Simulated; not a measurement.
# The cost of calculations on C3H12AlOP

C3H12AlOP (SMILES C[O][Al-]([CH3])([CH3])[PH3+]) has 18 atoms, and is taken here as neutral and with spin multiplicity 1. A run at the CCSD(T)/def2-SVP level (152 basis functions) finished in 15 s, on 4 threads of an Intel Xeon Platinum 8488C (Sapphire Rapids). Every run below took under a minute.

Neighbour distances include: Al–P 2.62 Å, Al–O 1.72 Å, Al–C 1.96 to 1.97 Å, C–O 1.39 Å. Single points, computed with an electronic-structure code. Hardware for each run: 4 threads of an Intel Xeon Platinum 8488C (Sapphire Rapids).

| Method | Basis | Energy (hartree) | Correlation energy (hartree) | HOMO–LUMO gap (eV) | Dipole (D) | Wall time | Notes |
| --- | --- | --- | --- | --- | --- | --- | --- |
| LDA | def2-TZVPP (376 functions) | −776.65827 | – | 4.72 | – | 1.9 s |  |
| BLYP-D4 | def2-TZVPP (376 functions) | −780.63133 | – | 4.73 | – | 2.8 s |  |
| B97M-V | def2-TZVPP (376 functions) | −780.53268 | – | 5.20 | – | 9.0 s |  |
| r²SCAN-D4 | def2-TZVPP (376 functions) | −780.53410 | – | 5.25 | 3.42 | 5.5 s | also forces |
| HF | def2-mTZVPP (190 functions) | −778.23683 | – | – | – | 0.85 s | no search from other starts |
| BHLYP-D4 | def2-TZVPP (376 functions) | −780.59899 | – | 9.14 | – | 4.9 s |  |
| HSE06-D4 | def2-TZVPP (376 functions) | −780.20402 | – | 6.17 | – | 5.5 s |  |
| PBE0-D4 | def2-TZVPP (376 functions) | −780.22961 | – | 6.95 | – | 4.7 s |  |
| PBE-QIDH | def2-TZVPP (376 functions) | −780.02099 | – | – | – | 8.5 s | 14 frozen orbitals |
| MP2 | def2-TZVPP (376 functions) | −779.29169 | −1.03008 | – | – | 7.0 s | 14 frozen orbitals |
| RPA@PBE | def2-TZVPP (376 functions) | −779.95969 | −1.77100 | – | – | 9.5 s | 14 frozen orbitals |
| CCSD(T) | def2-SVP (152 functions) | −778.76302 | −0.93102 | – | – | 15 s | 14 frozen orbitals |

At the same numerical settings on the same kind of machine, PBE-QIDH/def2-TZVPP took about 4.5 times as long as LDA/def2-TZVPP, MP2/def2-TZVPP about 3.7 times and RPA@PBE/def2-TZVPP about 5.0 times. No ratio to LDA/def2-TZVPP is drawn for r²SCAN-D4/def2-TZVPP or CCSD(T)/def2-SVP, since the runs differ in settings.

The CCSD(T)/def2-SVP run was launched with `dft run in.yaml --threads 4 --pin off --events-out ev --progress --plain --max-ram 11315MiB`.

Times are wall-clock times, each measured once on a host shared with other jobs, which makes it rough. The times of the program are those of a development build of December 2026. Unless noted, its times include a search for a lower state from other starts. Results belong to these settings; their convergence is not shown here.
